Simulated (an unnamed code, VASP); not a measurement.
What r²SCAN cost for Ba2HfO4

The system is a crystal of composition Ba2HfO4. A relaxation of cell and atoms at the r²SCAN+rVV10 level (7 atoms, 6×6×6 k mesh) needed 35 s in the unnamed code, on 4 threads of an AMD EPYC 9R45 (Zen 5).

Starting cell: 7 atoms, space group I-4, edges of 7.133 Å, angles of 135.3°, 135.3° and 65.1°, 25.30 Å³ per atom. Relaxation of cell and atoms, run with the unnamed code. Further output: fields on a grid. Settings: plane waves to 500 eV with PAW; a 6×6×6 k mesh; no spin polarisation. r²SCAN+rVV10 took 35 s on 4 threads of an AMD EPYC 9R45 (Zen 5). Result: relaxed volume 25.58 Å³/atom, gap 3.18 eV.

The cell is the same as at the start above. Single point with forces and stress, computed with VASP 6.6.1. Settings: plane waves to 600 eV with PAW (Ba_sv, Hf_pv, O); a 6×6×6 k mesh; no spin polarisation; PBEsol. Result: gap 2.92 eV, pressure 0.7 GPa, largest force 0.244 eV/Å.

The r²SCAN+rVV10 run was launched with:
    dft run input.yaml --threads 4 --pin off --max-ram 4608MiB --backend cpu --events-out ev --progress --plain --runs-dir out

Each time is the wall time of a single run on a shared host, where other jobs can slow it. The unnamed code was a development build of December 2026, and later builds may differ in speed. Gaps are read on the k mesh, which can miss the band edges. Results belong to these settings; their convergence is not shown here.
